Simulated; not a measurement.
The cost of calculations on SeF6

SeF6 has 7 atoms, and is taken here with a charge of +1 and with spin multiplicity 2. A run at the CCSD(T)/def2-TZVPP level (234 basis functions) finished in 38 s, on one NVIDIA H100 GPU and 2 threads of an AMD EPYC 7R13 (Zen 3).

Neighbour distances: Se–F 1.69 Å. Single points, computed with an electronic-structure code. Settings: unrestricted.

Method     Basis                       Energy (hartree)  Correlation energy (hartree)  Wall time  Hardware                                            Notes
PBE-D4     def2-TZVPP (234 functions)  −2999.41008       –                             48 s       2 threads, AMD EPYC 7R13 (Zen 3)
r²SCAN-D4  def2-TZVPP (234 functions)  −3000.05538       –                             86 s       2 threads, AMD EPYC 7R13 (Zen 3)
B3LYP-D4   def2-TZVPP (234 functions)  −3000.29497       –                             2.4 min    2 threads, AMD EPYC 7R13 (Zen 3)
PBE0-D4    def2-TZVPP (234 functions)  −2999.41864       –                             90 s       2 threads, AMD EPYC 7R13 (Zen 3)
ωB97M-V    def2-TZVPP (234 functions)  −2999.97769       –                             3.3 min    2 threads, AMD EPYC 7R13 (Zen 3)
B2PLYP     def2-TZVPP (234 functions)  −2999.54802       –                             2.2 min    2 threads, AMD EPYC 7R13 (Zen 3)                    15 frozen orbitals
MP2        def2-QZVPP (431 functions)  −2998.36064       −2.20568                      37 s       1 × NVIDIA H100 + 2 threads, AMD EPYC 7R13 (Zen 3)  15 frozen orbitals
CCSD(T)    def2-TZVPP (234 functions)  −2997.91277       −1.84117                      38 s       1 × NVIDIA H100 + 2 threads, AMD EPYC 7R13 (Zen 3)  15 frozen orbitals

No ratio to PBE-D4/def2-TZVPP is drawn for the higher levels, because of different hardware or settings or searches for a lower state. The T1 diagnostic reaches 0.049, so coupled cluster is less dependable here than usual.

The CCSD(T)/def2-TZVPP run was launched with:
    dft run in.yaml --threads 2 --pin off --events-out ev --progress --plain --max-ram 20480MiB --backend cuda --devices 0, --max-vram 18GiB

Each time is the wall time of a single run on a host shared with other jobs, which makes it rough. Other jobs may have used the GPU too. The program was a development build of December 2026, and later builds may differ in speed. Unless noted, its times include a search for a lower state from other starts. Results belong to these settings; their convergence is not shown here.
